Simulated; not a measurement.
# How long does r²SCAN take for C3H2F4O2?

C3H2F4O2 (SMILES O=CC(F)OC(F)(F)F) has 11 atoms, and is taken here as neutral and with spin multiplicity 1. A run at the r²SCAN-D4/def2-SVP level (136 basis functions) finished in 0.87 s, on 4 threads of an Intel Xeon 6975P-C (Granite Rapids). Every run below took under ten seconds.

Neighbour distances: C–F 1.32 to 1.36 Å, C–O 1.19 to 1.40 Å, C–C 1.54 Å, C–H 1.10 Å. Single points, run with an electronic-structure code. Hardware for each run: 4 threads of an Intel Xeon 6975P-C (Granite Rapids).
- r²SCAN-D4 (def2-SVP, 136 functions; no search from other starts): 0.87 s; energy −664.51983 hartree
- HF (STO-3G, 47 functions): 0.16 s; energy −653.19769 hartree

No ratio is drawn from the two times, since the runs differ in settings.

The r²SCAN-D4/def2-SVP run was launched with `dft run input.yaml --threads 4 --pin off --max-ram 7830MiB --events-out events.jsonl --progress --plain --runs-dir runs`.

Times are wall-clock times, each measured once on a shared host, where other jobs can slow it. The program was a development build of December 2026, and later builds may differ in speed. Unless noted, its times include a search for a lower state from other starts. Results belong to these settings; their convergence is not shown here.
